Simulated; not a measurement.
# The cost of calculations on Si2Cl2

Si2Cl2 (SMILES [Si]=[Si](Cl)Cl) has 4 atoms, and is taken here as neutral and with spin multiplicity 3, which need not be its ground state. A run at the CCSD(T)/def2-TZVP level (148 basis functions) needed 32 s, on 1 thread of an AMD EPYC 9R45 (Zen 5). Every run below took under a minute.

Neighbour distances: Si–Cl 2.08 to 2.09 Å, Si–Si 2.20 Å. Single points, run with an electronic-structure code. Settings: unrestricted. Each one ran with 1 thread of an AMD EPYC 9R45 (Zen 5).

| Method | Basis | Energy (hartree) | Wall time | Notes |
| --- | --- | --- | --- | --- |
| r²SCAN-D4 | def2-SVP (72 functions) | −1498.80727 | 1.2 s | no search from other starts |
| HF | STO-3G (36 functions) | −1480.35937 | 0.24 s |  |

No ratio is drawn from the two times, since the runs differ in settings.

Another geometry was used too. Neighbour distances: Si–Cl 2.07 Å, Si–Si 2.27 Å. Single point, computed with an electronic-structure code. Settings: def2-TZVP (148 functions); unrestricted. CCSD(T) (20 frozen orbitals) took 32 s on 1 thread of an AMD EPYC 9R45 (Zen 5). Result: energy −1497.54998 hartree, correlation energy −0.62288 hartree.

The CCSD(T)/def2-TZVP run was launched with `dft run input.yaml --threads 1 --pin off --max-ram 2610MiB --events-out events.jsonl --progress --plain --runs-dir runs`.

Times are wall-clock times, each measured once on a shared host, where other jobs can slow it. The times of the program are those of a development build of December 2026. Unless noted, its times include a search for a lower state from other starts. Results belong to these settings; their convergence is not shown here.
